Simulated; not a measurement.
# C5H10Si2 at 2 levels of theory: results, times and hardware

C5H10Si2 (SMILES CC1=CC([SiH3])=C[SiH2]1) has 17 atoms, and is taken here as neutral and with spin multiplicity 1. A run at the r²SCAN-D4/def2-SVP level (156 basis functions) needed 6.0 s, on 2 threads of an Intel Xeon at 2.5 GHz (Skylake/Cascade Lake). Every run below took under ten seconds.

Neighbour distances: Si–C 1.88 to 1.89 Å, C–C 1.34 to 1.49 Å, Si–H 1.46 to 1.47 Å, C–H 1.08 to 1.09 Å. Single points, computed with an electronic-structure code. Each run used 2 threads of an Intel Xeon at 2.5 GHz (Skylake/Cascade Lake).
- r²SCAN-D4 (def2-SVP, 156 functions; no search from other starts): 6.0 s; energy −774.99206 hartree, HOMO–LUMO gap 3.37 eV
- HF (STO-3G, 53 functions): 1.1 s; energy −764.02860 hartree

No cost ratio is given, since the runs differ in settings.

The r²SCAN-D4/def2-SVP run was launched with `dft run input.yaml --threads 2 --pin off --max-ram 5220MiB --events-out events.jsonl --progress --plain --runs-dir runs`.

Times are wall-clock times, each measured once on a host shared with other jobs, which makes it rough. The times of the program are those of a development build of December 2026. Unless noted, its times include a search for a lower state from other starts. The results hold for the settings shown, and need not be converged.
